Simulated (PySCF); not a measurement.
# CH8B2SSi at 8 levels of theory: results, times and hardware

CH8B2SSi (SMILES BBS[SiH2]C) has 13 atoms, and is taken here as neutral and with spin multiplicity 1. A run at the CCSD(T)/6-31G** level (118 basis functions) finished in 1.7 min in PySCF, on 1 thread of an Intel Xeon at 2.7 GHz. Every run below took under five minutes.

Neighbour distances include: Si–S 2.17 Å, B–S 1.78 Å, Si–C 1.90 Å, B–B 1.63 Å. Single points, run with PySCF 2.14.0. Hardware for each run: 1 thread of an Intel Xeon at 2.7 GHz.

| Method | Basis | Energy (hartree) | Correlation energy (hartree) | HOMO–LUMO gap (eV) | Dipole (D) | Wall time | Notes |
| --- | --- | --- | --- | --- | --- | --- | --- |
| BP86 | pcseg-1 (118 functions) | −780.32486 | – | 4.03 | 2.06 | 72 s | also forces |
| r²SCAN | 6-311+G** (174 functions) | −780.22790 | – | 4.55 | 1.95 | 2.9 min | also forces |
| HF | def2-SVP (118 functions) | −778.09288 | – | 12.33 | 1.90 | 15 s | also forces |
| B3LYP | 6-31G* (99 functions) | −780.32449 | – | 5.79 | 2.07 | 52 s | Cartesian functions; also forces |
| PBE0 | def2-SVP (118 functions) | −779.63522 | – | 6.09 | 1.90 | 59 s | also forces |
| B2PLYP | def2-SVP (118 functions) | −779.63128 | – | – | – | 35 s | 13 frozen orbitals |
| MP2 | cc-pVDZ (118 functions) | −778.91859 | −0.53898 | – | – | 44 s | 13 frozen orbitals; also forces |
| CCSD(T) | 6-31G** (118 functions) | −778.96279 | −0.61401 | – | – | 1.7 min | 13 frozen orbitals |

On like hardware and at like settings, PBE0/def2-SVP took about 3.9 times as long as HF/def2-SVP. No ratio to HF/def2-SVP is drawn for the other higher levels, since the runs differ in settings.

The CCSD(T)/6-31G** run was launched with `OMP_NUM_THREADS=1 python job.py`.

Each time is the wall time of a single run on a host shared with other jobs, which makes it rough. Results belong to these settings; their convergence is not shown here.
